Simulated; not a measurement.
# What HF and r²SCAN cost for CH3BCl2Ge

CH3BCl2Ge has 8 atoms, and is taken here as neutral and with spin multiplicity 1. A run at the r²SCAN-D4/def2-SVP level (111 basis functions) finished in 2.0 s, on 2 threads of an Intel Xeon Platinum 8259CL (Cascade Lake). Every run below took under ten seconds.

Neighbour distances include: Ge–Cl 2.49 Å, Ge–C 2.17 Å, B–Cl 1.71 to 1.78 Å, B–C 1.51 Å. Single points, run with an electronic-structure code. Hardware for each run: 2 threads of an Intel Xeon Platinum 8259CL (Cascade Lake).
- r²SCAN-D4 (def2-SVP, 111 functions; no search from other starts): 2.0 s; energy −3061.51750 hartree, HOMO–LUMO gap 3.57 eV
- HF (STO-3G, 49 functions): 0.38 s; energy −3024.45941 hartree

No ratio is drawn from the two times, since the runs differ in settings.

The r²SCAN-D4/def2-SVP run was launched with `dft run input.yaml --threads 2 --pin off --max-ram 4350MiB --events-out events.jsonl --progress --plain --runs-dir runs`.

Times are wall-clock times, each measured once on a shared host, where other jobs can slow it. The times of the program are those of a development build of December 2026. Unless noted, its times include a search for a lower state from other starts. The results hold for the settings shown, and need not be converged.
